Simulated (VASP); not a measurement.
# Timings for W6P6: PBE and r²SCAN

The system is a slab of composition W6P6. A run at the r²SCAN level (12 atoms, 11×6×1 k mesh) finished in 39 min in VASP, with 1 MPI rank on an Intel Xeon.

Cell: 12 atoms, edges of 3.265, 5.740 and 23.473 Å, angles of 90°. Single point with forces and stress, computed with VASP 6.6.1. Settings: plane waves to 440 eV with PAW (P, W_sv); an 11×6×1 k mesh; no spin polarisation. r²SCAN took 39 min with 1 MPI rank on an Intel Xeon. Result: no gap, largest force 1.730 eV/Å.

The forces show that the atoms are well away from equilibrium. The time of r²SCAN includes a first step with PBE, which took 15 min.

Another structure of this composition: 12 atoms, edges of 3.238, 5.717 and 25.836 Å, angles of 90°. Single point with forces and stress, run with VASP 6.6.1. Settings: plane waves to 400 eV with PAW (P, W_sv); an 18×10×1 k mesh; no spin polarisation. PBE took 44 min with 1 MPI rank on an AMD EPYC (Zen 5). Result: no gap, largest force 2.666 eV/Å.

The forces show that the atoms are well away from equilibrium.

Each step of the r²SCAN run was launched with `mpirun -np 1 vasp_std > vasp.out`.

Each time is the wall time of a single run on a shared host, where other jobs can slow it. The results hold for the settings shown, and need not be converged.
